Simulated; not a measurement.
# AlH3 at 11 levels of theory: results, times and hardware

AlH3 has 4 atoms, and is taken here with a charge of +1 and with spin multiplicity 4, which need not be its ground state. A run at the full CI/cc-pVDZ level (33 basis functions) needed 3.8 s, on one NVIDIA H100 GPU and 1 thread of an AMD EPYC 7R13 (Zen 3). Every run below took under a minute.

Neighbour distances: Al–H 1.56 Å. No bond of normal length joins AlH2 and H, which come within 2.04 Å. Single points, run with an electronic-structure code. Settings: unrestricted. Each run used 1 thread of an Intel Xeon at 2.5 GHz.

| Method | Basis | Energy (hartree) | Correlation energy (hartree) | Wall time | Notes |
| --- | --- | --- | --- | --- | --- |
| PBE | cc-pVTZ (76 functions) | −243.47896 | – | 4.7 s |  |
| revPBE | cc-pVTZ (76 functions) | −243.57493 | – | 5.5 s |  |
| r²SCAN | cc-pVTZ (76 functions) | −243.59243 | – | 8.5 s |  |
| HF | cc-pVTZ (76 functions) | −243.08783 | – | 5.5 s |  |
| B3LYP | cc-pVTZ (76 functions) | −243.63952 | – | 3.0 s |  |
| PBE0 | cc-pVTZ (76 functions) | −243.49824 | – | 2.5 s |  |
| ωB97M-V | cc-pVTZ (76 functions) | −243.57063 | – | 34 s |  |
| B2PLYP | cc-pVTZ (76 functions) | −243.48703 | – | 5.5 s | 5 frozen orbitals |
| MP2 | STO-3G (12 functions) | −240.18387 | −0.01814 | 0.39 s | 5 frozen orbitals |
| RPA@PBE | cc-pVTZ (76 functions) | −243.25717 | −0.18696 | 8.5 s | 5 frozen orbitals |

No ratio to PBE/cc-pVTZ is drawn for the higher levels, because of different settings or searches for a lower state.

Another geometry was used too. No bond of normal length joins Al, H, H and H, which come within 2.34 Å. The geometry need not be a minimum. Single point, run with an electronic-structure code. Settings: cc-pVDZ (33 functions); restricted open-shell. full CI (5 frozen orbitals) took 3.8 s on one NVIDIA H100 GPU and 1 thread of an AMD EPYC 7R13 (Zen 3). Result: energy −243.20389 hartree.

The full CI/cc-pVDZ run was launched with `dft run in.yaml --threads 1 --pin off --events-out ev --progress --plain --max-ram 24576MiB --backend cuda --devices 0, --max-vram 18GiB`.

Times are wall-clock times, each measured once on a shared host, where other jobs can slow it. Other jobs may have used the GPU too. The times of the program are those of a development build of December 2026. Unless noted, its times include a search for a lower state from other starts. Results belong to these settings; their convergence is not shown here.
